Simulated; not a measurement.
# The cost of calculations on GaH2Cl2

GaH2Cl2 has 5 atoms, and is taken here as neutral and with spin multiplicity 2. A geometry optimisation at the PBE0/def2-SVP level (78 basis functions) took 26 s, on 2 threads of an Arm Neoverse V1. Every run below took under a minute.

Neighbour distances at the start: Cl–Cl 2.06 Å, Ga–H 1.58 Å. No bond of normal length joins GaH2 and Cl2, which come within 3.42 Å. Geometry optimisation, computed with an electronic-structure code. Settings: def2-SVP (78 functions); unrestricted. PBE0 took 26 s on 2 threads of an Arm Neoverse V1. Result: energy −2845.33497 hartree, dipole 3.17 D.

Neighbour distances at the start: Cl–Cl 2.08 Å, Ga–H 1.59 Å. No bond of normal length joins GaH2 and Cl2, which come within 3.42 Å. Geometry optimisation, run with an electronic-structure code. Settings: def2-SVP (78 functions); unrestricted. PBE took 20 s on 2 threads of an Arm Neoverse V2. Result: energy −2845.21375 hartree, dipole 3.95 D.

The PBE0 run was launched with `dft run input.yaml --threads 2 --pin off --max-ram 3072MiB --backend cpu --events-out ev --progress --plain --runs-dir out`.

Each time is the wall time of a single run on a shared host, where other jobs can slow it. The times of the program are those of a development build of December 2026. Unless noted, its times include a search for a lower state from other starts. Results belong to these settings; their convergence is not shown here.
